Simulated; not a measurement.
# Timings for C2H4AlP: HF and r²SCAN

C2H4AlP has 8 atoms, and is taken here as neutral and with spin multiplicity 1. A run at the r²SCAN-D4/def2-SVP level (84 basis functions) needed 2.0 s, on 2 threads of an Intel Xeon at 2.5 GHz (Skylake/Cascade Lake). Every run below took under ten seconds.

Neighbour distances include: C–P 1.58 Å, Al–C 2.06 to 2.17 Å, C–C 1.43 Å, Al–H 1.54 Å. Single points, run with an electronic-structure code. Each run used 2 threads of an Intel Xeon at 2.5 GHz (Skylake/Cascade Lake).
- r²SCAN-D4 (def2-SVP, 84 functions; no search from other starts): 2.0 s; energy −662.00613 hartree, HOMO–LUMO gap 4.27 eV
- HF (STO-3G, 32 functions): 0.37 s; energy −652.97002 hartree

No cost ratio is given, since the runs differ in settings.

The r²SCAN-D4/def2-SVP run was launched with `dft run input.yaml --threads 2 --pin off --max-ram 4350MiB --events-out events.jsonl --progress --plain --runs-dir runs`.

Each time is the wall time of a single run on a host shared with other jobs, which makes it rough. The times of the program are those of a development build of December 2026. Unless noted, its times include a search for a lower state from other starts. Results belong to these settings; their convergence is not shown here.
